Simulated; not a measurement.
# Timings for Zn4S4: PBE, RPA@PBE and more

Zn4S4 has 8 atoms, and is taken here as neutral and with spin multiplicity 1. A run at the RPA@PBE/def2-SVP level (196 basis functions) finished in 6.5 s, on 4 threads of an Arm Neoverse V2, building on an earlier run.

Neighbour distances: Zn–Zn 3.02 Å, Zn–S 2.17 Å. Single points, run with an electronic-structure code. Settings: no search from other starts. Each one ran with 4 threads of an Arm Neoverse V2.

| Method | Basis | Energy (hartree) | Correlation energy (hartree) | HOMO–LUMO gap (eV) | Wall time | Notes |
| --- | --- | --- | --- | --- | --- | --- |
| PBE-D4 | def2-SVP (196 functions) | −8707.37052 | – | 2.91 | 3.0 s | started from an earlier run |
| r²SCAN-D4 | def2-TZVP (340 functions) | −8710.57865 | – | 3.24 | 19 s | started from an earlier run |
| HF | 6-31G (160 functions) | −8700.22472 | – | 9.51 | 2.9 s |  |
| B3LYP-D4 | 6-31G (160 functions) | −8709.44599 | – | 4.19 | 6.0 s |  |
| PBE0-D4 | def2-SVP (196 functions) | −8707.61117 | – | 4.70 | 6.5 s | started from an earlier run |
| MP2 | def2-SVP (196 functions) | −8701.85142 | −1.68841 | – | 5.5 s | 56 frozen orbitals; started from an earlier run |
| RPA@PBE | def2-SVP (196 functions) | −8702.33523 | −2.28479 | – | 6.5 s | 56 frozen orbitals; started from an earlier run |

At the same numerical settings on the same kind of machine, B3LYP-D4/6-31G took about 2.1 times as long as HF/6-31G. No ratio to HF/6-31G is drawn for PBE0-D4/def2-SVP, MP2/def2-SVP or RPA@PBE/def2-SVP, since the runs differ in settings.

The RPA@PBE/def2-SVP run was launched with `dft run in.yaml --threads 4 --pin off --events-out ev --progress --plain --max-ram 4787MiB`.

Each time is the wall time of a single run on a host shared with other jobs, which makes it rough. The program was a development build of December 2026, and later builds may differ in speed. Results belong to these settings; their convergence is not shown here.
